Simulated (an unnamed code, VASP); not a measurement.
# What PBE and HSE06 cost for B3N3

The system is a slab of composition B3N3. A run at the HSE06 level (6 atoms, 9×9×1 k mesh) finished in 6.3 min in VASP, with 4 MPI ranks on an Intel Xeon 6975P-C (Granite Rapids).

Cell: 6 atoms, edges of 2.507, 2.507 and 24.636 Å, angles of 90°, 90° and 120°. Single points with forces, stress, bands on a path and fields on a grid, computed with VASP 6.6.1. Settings: plane waves to 520 eV with PAW (B, N); no spin polarisation.
- PBE-D3(BJ) (9×9×1 mesh): 16 s with 4 MPI ranks on an Intel Xeon 6975P-C (Granite Rapids); gap 4.45 eV, largest force 0.004 eV/Å
- r²SCAN (15×15×1 mesh): 2.5 min with 4 MPI ranks on an Intel Xeon Platinum 8488C (Sapphire Rapids); gap 5.00 eV, largest force 0.020 eV/Å
- HSE06 (9×9×1 mesh; PRECFOCK = Fast): 6.3 min with 4 MPI ranks on an Intel Xeon 6975P-C (Granite Rapids); gap 5.80 eV, largest force 0.051 eV/Å

At the same numerical settings on the same kind of machine, HSE06 took about 24 times as long as PBE-D3(BJ). No ratio to PBE-D3(BJ) is drawn for r²SCAN, since the runs differ in hardware and settings. From PBE-D3(BJ) to HSE06 the gap goes from 4.45 to 5.80 eV. The time of HSE06 includes a first step with PBE, which took 12 s.

Another structure of this composition, at the start: 6 atoms, edges of 2.507, 2.507 and 39.228 Å, angles of 90°, 90° and 120°. Relaxations of the atoms and part of the cell, run with the unnamed code. Further output: fields on a grid. Settings: a 12×12×1 k mesh; no spin polarisation. Each run used 1 thread of an Intel Xeon at 2.5 GHz (Skylake/Cascade Lake).
- PBE (plane waves to 420 eV with PAW): gap 4.50 eV
- r²SCAN (plane waves to 500 eV with PAW): gap 4.99 eV

Each step of the HSE06 run was launched with `mpirun -np 4 vasp_std > vasp.out`.

Times are wall-clock times, each measured once on a host shared with other jobs, which makes it rough. The unnamed code was a development build of December 2026. Gaps lie between the cell's highest filled and lowest empty level on the k mesh. Results belong to these settings; their convergence is not shown here.
